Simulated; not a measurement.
# Si11: results and run times by method

Si11 has 11 atoms, and is taken here as neutral and with spin multiplicity 3, which need not be its ground state. A run at the PBE0-D4/def2-SVP level (198 basis functions) took 30 s, on 4 threads of an Arm Neoverse V2. Every run below took under five minutes.

Neighbour distances: Si–Si 2.25 to 2.74 Å. Single points, computed with an electronic-structure code. Settings: def2-SVP (198 functions); unrestricted; no search from other starts. Each run used 4 threads of an Arm Neoverse V2.

| Method | Energy (hartree) | Wall time | Notes |
| --- | --- | --- | --- |
| PBE-D4 | −3181.82757 | 27 s | started from an earlier run |
| r²SCAN-D4 | −3183.08630 | 73 s | started from an earlier run |
| PBE0-D4 | −3182.06665 | 30 s |  |

No ratio to PBE-D4 is drawn for r²SCAN-D4 or PBE0-D4, because of different settings or a start from an earlier run.

The PBE0-D4 run was launched with `dft run in.yaml --threads 4 --pin off --events-out ev --progress --plain --max-ram 6963MiB`.

Times are wall-clock times, each measured once on a host shared with other jobs, which makes it rough. The times of the program are those of a development build of December 2026. Results belong to these settings; their convergence is not shown here.
